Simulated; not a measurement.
# FeP at 2 levels of theory: results, times and hardware

The system is a crystal of composition FeP. A run at the r²SCAN level (2 atoms, 14×14×14 k mesh) needed 50 s, on 2 threads of an Arm Neoverse V1. Every run below took under a minute.

Starting cell: 2 atoms, space group Pm-3m, edges of 3.045 Å, angles of 90°, 14.11 Å³ per atom. Relaxation of cell and atoms, run with an electronic-structure code. Further output: populations. Settings: plane waves to 420 eV with PAW; a 6×6×6 k mesh; spin-polarised. PBE took 6.3 s on 1 thread of an Intel Xeon 6975P-C (Granite Rapids). Result: relaxed volume 10.76 Å³/atom, no gap, net moment 0.82 μB.

Another cell: 2 atoms, space group Pm-3m, edges of 2.762 Å, angles of 90°, 10.54 Å³ per atom. Single point with forces, stress and populations, computed with an electronic-structure code. Settings: all-electron LAPW; a 14×14×14 k mesh; spin-polarised. r²SCAN took 50 s on 2 threads of an Arm Neoverse V1. Result: no gap, pressure −0.6 GPa, net moment 0.85 μB.

The r²SCAN run was launched with `dft run input.yaml --threads 2 --pin off --max-ram 7168MiB --backend cpu --events-out ev --progress --plain --runs-dir out`.

Each time is the wall time of a single run on a shared host, where other jobs can slow it. The program was a development build of December 2026, and later builds may differ in speed. With spin, its times can include a search for a lower state. The results hold for the settings shown, and need not be converged.
